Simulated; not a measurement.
# How long does r²SCAN take for EuTe2?

The system is a crystal of composition EuTe2. A run at the r²SCAN level (6 atoms, 8×8×4 k mesh) finished in 42 s, on 2 threads of an Intel Xeon 6975P-C (Granite Rapids). Every run below took under five minutes.

Cell: 6 atoms, space group Fm-3m, edges of 5.347, 5.347 and 10.694 Å, angles of 60°, 36.03 Å³ per atom. Single points with forces, stress, populations and fields on a grid, run with an electronic-structure code. Settings: an 8×8×4 k mesh; spin-polarised. Hardware for each run: 2 threads of an Intel Xeon 6975P-C (Granite Rapids).
- PBE (plane waves to 420 eV with PAW; started from an earlier run; also bands on a path, DOS and Bader charges): 82 s; no gap, pressure 0.0 GPa, largest force 0.008 eV/Å
- r²SCAN (plane waves to 500 eV with PAW): 42 s; no gap, pressure 0.0 GPa, largest force 0.006 eV/Å

No ratio is drawn from the two times, since the runs differ in settings.

The r²SCAN run was launched with `dft run input.yaml --threads 2 --pin off --max-ram 2662MiB --backend cpu --events-out ev --progress --plain --runs-dir out`.

Times are wall-clock times, each measured once on a host shared with other jobs, which makes it rough. The times of the program are those of a development build of December 2026. With spin, its times can include a search for a lower state. Results belong to these settings; their convergence is not shown here.
